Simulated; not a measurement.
# VH3O4: results and run times by method

VH3O4 has 8 atoms, and is taken here with a charge of +1 and with spin multiplicity 2. A run at the PBE0-D4/def2-TZVP level (187 basis functions) took 10 s, on 4 threads of an Arm Neoverse N1, building on an earlier run. Every run below took under a minute.

Neighbour distances: V–O 1.55 to 1.75 Å, O–H 0.96 Å. Single points, computed with an electronic-structure code. Settings: def2-TZVP (187 functions); unrestricted; no search from other starts; started from an earlier run. Each one ran with 4 threads of an Arm Neoverse N1.
- PBE-D4: 6.0 s; energy −1246.13436 hartree
- r²SCAN-D4: 16 s; energy −1246.47310 hartree
- PBE0-D4: 10 s; energy −1246.06668 hartree

No ratio to PBE-D4 is drawn for r²SCAN-D4 or PBE0-D4, because of a start from an earlier run.

The PBE0-D4 run was launched with `dft run in.yaml --threads 4 --pin off --events-out ev --progress --plain --max-ram 3916MiB`.

Times are wall-clock times, each measured once on a host shared with other jobs, which makes it rough. The program was a development build of December 2026, and later builds may differ in speed. Results belong to these settings; their convergence is not shown here.
